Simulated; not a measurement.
# The cost of calculations on C4H10CaO

C4H10CaO has 16 atoms, and is taken here as neutral and with spin multiplicity 1. A run at the r²SCAN-D4/def2-SVP level (144 basis functions) needed 14 s, on 2 threads of an AMD EPYC (Zen 3). Every run below took under a minute.

Neighbour distances: C–O 1.41 Å, C–C 1.52 to 1.53 Å, C–H 1.09 to 1.13 Å. No bond of normal length joins C4H10O and Ca, which come within 2.75 Å. Single points, run with an electronic-structure code. Each one ran with 2 threads of an AMD EPYC (Zen 3).

| Method | Basis | Energy (hartree) | Wall time | Notes |
| --- | --- | --- | --- | --- |
| r²SCAN-D4 | def2-SVP (144 functions) | −910.75171 | 14 s | no search from other starts |
| HF | STO-3G (48 functions) | −899.25547 | 2.0 s |  |

No ratio is drawn from the two times, since the runs differ in settings.

The r²SCAN-D4/def2-SVP run was launched with `dft run input.yaml --threads 2 --pin off --max-ram 4350MiB --events-out events.jsonl --progress --plain --runs-dir runs`.

Times are wall-clock times, each measured once on a host shared with other jobs, which makes it rough. The program was a development build of December 2026, and later builds may differ in speed. Unless noted, its times include a search for a lower state from other starts. The results hold for the settings shown, and need not be converged.
